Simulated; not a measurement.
# C5H8OS2: results and run times by method

C5H8OS2 (SMILES CC1(C=O)SCCS1) has 16 atoms, and is taken here as neutral and with spin multiplicity 1. A run at the CCSD(T)/def2-SVP level (160 basis functions) needed 44 s, on 4 threads of an Arm Neoverse V2. Every run below took under a minute.

Neighbour distances: C–S 1.83 to 1.85 Å, C–O 1.20 Å, C–C 1.52 to 1.53 Å, C–H 1.10 to 1.12 Å. Single points, computed with an electronic-structure code. Each run used 4 threads of an Arm Neoverse V2.

| Method | Basis | Energy (hartree) | Correlation energy (hartree) | Wall time | Notes |
| --- | --- | --- | --- | --- | --- |
| MP2 | def2-TZVPP (382 functions) | −1065.44847 | −1.42110 | 11 s | 16 frozen orbitals |
| CCSD(T) | def2-SVP (160 functions) | −1064.69411 | −1.24923 | 44 s | 16 frozen orbitals |

No cost ratio is given, since the runs differ in settings.

Another geometry was used too. Neighbour distances: C–S 1.81 to 1.85 Å, C–O 1.20 Å, C–C 1.50 to 1.51 Å, C–H 1.09 to 1.11 Å. Single point, computed with an electronic-structure code. Settings: def2-SVP (160 functions); no search from other starts. r²SCAN-D4 took 2.3 s on 4 threads of an Arm Neoverse V2. Result: energy −1066.29122 hartree.

The CCSD(T)/def2-SVP run was launched with `dft run input.yaml --threads 4 --pin off --max-ram 7830MiB --events-out events.jsonl --progress --plain --runs-dir runs`.

Each time is the wall time of a single run on a host shared with other jobs, which makes it rough. The times of the program are those of a development build of December 2026. Unless noted, its times include a search for a lower state from other starts. The results hold for the settings shown, and need not be converged.
